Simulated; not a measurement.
# What r²SCAN and CCSD(T) cost for CHS2Si

CHS2Si (SMILES C1=S=[Si]S1) has 5 atoms, and is taken here as neutral and with spin multiplicity 2. A run at the CCSD(T)/def2-SVP level (73 basis functions) finished in 5.7 s, on 2 threads of an Intel Xeon Platinum 8259CL (Cascade Lake). Every run below took under a minute.

Neighbour distances: Si–S 2.28 Å, C–S 1.71 Å, C–H 1.08 Å. Single points, run with an electronic-structure code. Settings: unrestricted. Each one ran with 2 threads of an Intel Xeon Platinum 8259CL (Cascade Lake).

| Method | Basis | Energy (hartree) | Correlation energy (hartree) | Dipole (D) | Wall time | Notes |
| --- | --- | --- | --- | --- | --- | --- |
| PBE0 | def2-TZVPD (181 functions) | −1124.16778 | – | 0.62 | 13 s | also forces |
| MP2 | def2-TZVPP (171 functions) | −1123.04610 | −0.58466 | – | 14 s | 16 frozen orbitals |
| CCSD(T) | def2-SVP (73 functions) | −1122.55222 | −0.51731 | – | 5.7 s | 16 frozen orbitals |

No ratio to PBE0/def2-TZVPD is drawn for MP2/def2-TZVPP or CCSD(T)/def2-SVP, since the runs differ in settings.

Another geometry was used too. Neighbour distances: Si–S 2.28 Å, C–S 1.69 Å, C–H 1.07 Å. Single point, computed with an electronic-structure code. Settings: def2-SVP (73 functions); unrestricted; no search from other starts. r²SCAN-D4 took 2.1 s on 2 threads of an Intel Xeon Platinum 8259CL (Cascade Lake). Result: energy −1124.09233 hartree.

The CCSD(T)/def2-SVP run was launched with `dft run input.yaml --threads 2 --pin off --max-ram 4350MiB --events-out events.jsonl --progress --plain --runs-dir runs`.

Times are wall-clock times, each measured once on a host shared with other jobs, which makes it rough. The program was a development build of December 2026, and later builds may differ in speed. Unless noted, its times include a search for a lower state from other starts. Results belong to these settings; their convergence is not shown here.
